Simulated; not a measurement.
# How long does HSE06 take for CoB31As32?

The system is a supercell of composition CoB31As32 with a charge of +1 per cell. A run at the HSE06 level (64 atoms, 1×1×1 shifted k mesh) took 38 s, on one NVIDIA GB200 GPU and 8 threads of an Arm Neoverse V2. Every run below took under a minute.

Cell: 64 atoms, edges of 9.536 Å, angles of 90°, 13.55 Å³ per atom. Single point with forces, populations and analysis of states, computed with an electronic-structure code. Settings: plane waves to 420 eV with PAW; a 1×1×1 shifted k mesh; spin-polarised; symmetry off. HSE06 took 38 s on one NVIDIA GB200 GPU and 8 threads of an Arm Neoverse V2. Result: largest force 0.759 eV/Å.

At one k point in this cell, the results of HSE06 may be off. The forces show that the atoms are well away from equilibrium.

Starting cell: 64 atoms, edges of 9.536 Å, angles of 90°, 13.55 Å³ per atom. Its atoms' positions may differ from those above. Relaxation of the atoms, computed with an electronic-structure code. Further output: populations. Settings: plane waves to 420 eV with PAW; a 1×1×1 shifted k mesh; spin-polarised; symmetry off. PBEsol took 8.0 s on one NVIDIA GB200 GPU and 8 threads of an Arm Neoverse V2. Result: gap 0.59 eV, net moment 1.00 μB.

The HSE06 run was launched with `dft run in.yaml --threads 8 --pin off --max-ram 118750MiB --runs-dir r --events-out ev --progress --plain --backend cuda --devices 0, --max-vram 170GiB`.

Times are wall-clock times, each measured once on a shared host, where other jobs can slow it. Other jobs may have used the GPU too. The program was a development build of December 2026, and later builds may differ in speed. With spin, its times can include a search for a lower state. Gaps lie between the cell's highest filled and lowest empty level on the k mesh. Results belong to these settings; their convergence is not shown here.
